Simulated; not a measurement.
# How long does CCSD(T) take for C4H8OSeSi?

C4H8OSeSi (SMILES C=C1CO[SiH]1[Se]C) has 15 atoms, and is taken here as neutral and with spin multiplicity 1. A run at the CCSD(T)/def2-SVP level (160 basis functions) finished in 56 s, on 4 threads of an Arm Neoverse V1. Every run below took under a minute.

Neighbour distances include: Si–Se 2.27 Å, C–Se 1.98 Å, Si–O 1.72 Å, Si–C 1.89 Å. Single points, run with an electronic-structure code. Each one ran with 4 threads of an Arm Neoverse V1.

| Method | Basis | Energy (hartree) | Correlation energy (hartree) | Wall time | Notes |
| --- | --- | --- | --- | --- | --- |
| MP2 | def2-TZVPP (357 functions) | −2921.16979 | −1.28623 | 14 s | 19 frozen orbitals |
| CCSD(T) | def2-SVP (160 functions) | −2920.36162 | −1.14949 | 56 s | 19 frozen orbitals |

No ratio is drawn from the two times, since the runs differ in settings.

The CCSD(T)/def2-SVP run was launched with `dft run input.yaml --threads 4 --pin off --max-ram 7830MiB --events-out events.jsonl --progress --plain --runs-dir runs`.

Times are wall-clock times, each measured once on a host shared with other jobs, which makes it rough. The times of the program are those of a development build of December 2026. Unless noted, its times include a search for a lower state from other starts. The results hold for the settings shown, and need not be converged.
